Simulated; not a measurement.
# AlSi53O108: results and run times by method

The system is a supercell of composition AlSi53O108. A run at the HSE06 level (162 atoms, 1×1×1 shifted k mesh) finished in 4.7 min, on one NVIDIA GB300 GPU and 8 threads of an Arm Neoverse V2. Every run below took under five minutes.

Cell: 162 atoms, edges of 14.852, 14.852 and 10.886 Å, angles of 90°, 90° and 120°, 12.84 Å³ per atom. Single point with forces, populations and analysis of states, run with an electronic-structure code. Settings: plane waves to 420 eV with PAW; a 1×1×1 shifted k mesh; spin-polarised; symmetry off. HSE06 took 4.7 min on one NVIDIA GB300 GPU and 8 threads of an Arm Neoverse V2. Result: gap 0.61 eV, largest force 0.794 eV/Å, net moment 1.00 μB.

The forces show that the atoms are well away from equilibrium.

Starting cell: 162 atoms, edges of 14.852, 14.852 and 10.886 Å, angles of 90°, 90° and 120°, 12.84 Å³ per atom. Its atoms' positions may differ from those above. Relaxation of the atoms, run with an electronic-structure code. Further output: populations. Settings: plane waves to 420 eV with PAW; a 1×1×1 shifted k mesh; spin-polarised; symmetry off. PBEsol took 33 s on one NVIDIA GB300 GPU and 8 threads of an Arm Neoverse V2. Result: gap 0.10 eV, net moment 1.00 μB.

The HSE06 run was launched with `dft run in.yaml --threads 8 --pin off --max-ram 118750MiB --runs-dir r --events-out ev --progress --plain --backend cuda --devices 0,`.

Each time is the wall time of a single run on a shared host, where other jobs can slow it. Other jobs may have used the GPU too. The times of the program are those of a development build of December 2026. With spin, its times can include a search for a lower state. Gaps lie between the cell's highest filled and lowest empty level on the k mesh. The results hold for the settings shown, and need not be converged.
